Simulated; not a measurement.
Timings for TaSi: PBE, CCSDT(Q) and more

TaSi has 2 atoms, and is taken here with a charge of +1 and with spin multiplicity 7, which need not be its ground state. A run at the CCSDT(Q)/def2-TZVPP level (98 basis functions) took 63 s, on one NVIDIA H100 GPU and 2 threads of an AMD EPYC 7R13 (Zen 3). Every run below took under five minutes.

Neighbour distances: Ta–Si 2.44 Å. Single points, computed with an electronic-structure code. Settings: core potential.

Method    Basis                       Energy (hartree)  Correlation energy (hartree)  Wall time  Hardware                                            Notes
PBE       def2-TZVPP (98 functions)   −345.92548        –                             19 s       1 × NVIDIA H100 + 2 threads, AMD EPYC 7R13 (Zen 3)  unrestricted
r²SCAN    def2-TZVPP (98 functions)   −346.04902        –                             17 s       1 × NVIDIA H100 + 2 threads, AMD EPYC 7R13 (Zen 3)  unrestricted
HF        def2-TZVPP (98 functions)   −344.97187        –                             7.0 s      1 thread, AMD EPYC 7R13 (Zen 3)                     unrestricted
B3LYP     def2-TZVPP (98 functions)   −346.06798        –                             15 s       1 × NVIDIA H100 + 2 threads, AMD EPYC 7R13 (Zen 3)  unrestricted
PBE0      def2-TZVPP (98 functions)   −345.91121        –                             10 s       1 × NVIDIA H100 + 2 threads, AMD EPYC 7R13 (Zen 3)  unrestricted
ωB97M-V   def2-TZVPP (98 functions)   −345.92831        –                             24 s       1 × NVIDIA H100 + 2 threads, AMD EPYC 7R13 (Zen 3)  unrestricted
B2PLYP    def2-TZVPP (98 functions)   −345.72753        –                             22 s       1 × NVIDIA H100 + 2 threads, AMD EPYC 7R13 (Zen 3)  9 frozen orbitals; unrestricted
RPA@PBE   def2-TZVPP (98 functions)   −345.24102        −0.29751                      17 s       1 × NVIDIA H100 + 2 threads, AMD EPYC 7R13 (Zen 3)  9 frozen orbitals; unrestricted
CCSD(T)   def2-TZVPP (98 functions)   −345.12789        −0.15601                      25 s       1 × NVIDIA H100 + 2 threads, AMD EPYC 7R13 (Zen 3)  9 frozen orbitals; unrestricted
CCSD(T)   def2-QZVPP (151 functions)  −345.14370        −0.16204                      49 s       1 × NVIDIA H100 + 2 threads, AMD EPYC 7R13 (Zen 3)  9 frozen orbitals; unrestricted
CCSDT     def2-SVP (50 functions)     −344.98453        −0.13312                      1.8 min    1 thread, Arm Neoverse V1                           9 frozen orbitals; restricted open-shell; also forces
CCSDT(Q)  def2-TZVPP (98 functions)   −345.13012        −0.15824                      63 s       1 × NVIDIA H100 + 2 threads, AMD EPYC 7R13 (Zen 3)  9 frozen orbitals; unrestricted

No ratio to PBE/def2-TZVPP is drawn for the higher levels, because of different hardware or settings or searches for a lower state. CCSDT(Q)/def2-TZVPP lies 2.23 millihartree below CCSD(T)/def2-TZVPP.

The CCSDT(Q)/def2-TZVPP run was launched with:
    dft run in.yaml --threads 2 --pin off --events-out ev --progress --plain --max-ram 24576MiB --backend cuda --devices 0, --max-vram 18GiB

Each time is the wall time of a single run on a host shared with other jobs, which makes it rough. Other jobs may have used the GPU too. The times of the program are those of a development build of December 2026. Unless noted, its times include a search for a lower state from other starts. Results belong to these settings; their convergence is not shown here.
